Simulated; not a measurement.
# Ba7SrTi8O24: results and run times by method

The system is a supercell of composition Ba7SrTi8O24. A run at the r²SCAN level (40 atoms, 3×3×3 k mesh) needed 1.9 min, on 1 thread of an Arm Neoverse V1. Every run below took under five minutes.

Starting cell: 40 atoms, edges of 8.012 Å, angles of 90°, 12.86 Å³ per atom. Relaxation of the atoms, run with an electronic-structure code. Further output: populations and field gradients. Settings: plane waves to 420 eV with PAW; a 3×3×3 k mesh; no spin polarisation. PBE took 2.2 min on 1 thread of an Arm Neoverse V1. Result: gap 1.79 eV.

Cell: 40 atoms, edges of 8.012 Å, angles of 90°, 12.86 Å³ per atom. Its atoms' positions may differ from those above. Single point with forces, stress, populations and field gradients, run with an electronic-structure code. Settings: plane waves to 500 eV with PAW; a 3×3×3 k mesh; no spin polarisation. r²SCAN took 1.9 min on 1 thread of an Arm Neoverse V1. Result: gap 2.14 eV, pressure −3.0 GPa, largest force 0.042 eV/Å.

The r²SCAN run was launched with `dft run input.yaml --threads 1 --pin off --max-ram 3072MiB --backend cpu --events-out ev --progress --plain --runs-dir out`.

Each time is the wall time of a single run on a host shared with other jobs, which makes it rough. The program was a development build of December 2026, and later builds may differ in speed. Gaps lie between the cell's highest filled and lowest empty level on the k mesh. The results hold for the settings shown, and need not be converged.
